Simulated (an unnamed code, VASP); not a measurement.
# K2ZnI4: results and run times by method

The system is a crystal of composition K2ZnI4. A relaxation of cell and atoms at the r²SCAN+rVV10 level (7 atoms, 6×6×6 k mesh) took 2.5 min in the unnamed code, on 4 threads of an Arm Neoverse V2.

Starting cell: 7 atoms, space group I4/mmm, edges of 9.444 Å, angles of 145.1°, 145.1° and 50.2°, 39.16 Å³ per atom. Relaxation of cell and atoms, run with the unnamed code. Further output: fields on a grid. Settings: plane waves to 500 eV with PAW; a 6×6×6 k mesh; no spin polarisation. r²SCAN+rVV10 took 2.5 min on 4 threads of an Arm Neoverse V2. Result: relaxed volume 39.31 Å³/atom, gap 1.57 eV.

The cell is the same as at the start above. Single point with forces, stress and fields on a grid, run with VASP 6.6.1. Settings: plane waves to 500 eV with PAW (I, K_sv, Zn); a 6×6×6 k mesh; no spin polarisation; PBEsol. Result: gap 1.29 eV, pressure 0.1 GPa, largest force 0.017 eV/Å.

The r²SCAN+rVV10 run was launched with `dft run input.yaml --threads 4 --pin off --max-ram 4608MiB --backend cpu --events-out ev --progress --plain --runs-dir out`.

Each time is the wall time of a single run on a shared host, where other jobs can slow it. The times of the unnamed code are those of a development build of December 2026. Gaps are read on the k mesh, which can miss the band edges. The results hold for the settings shown, and need not be converged.
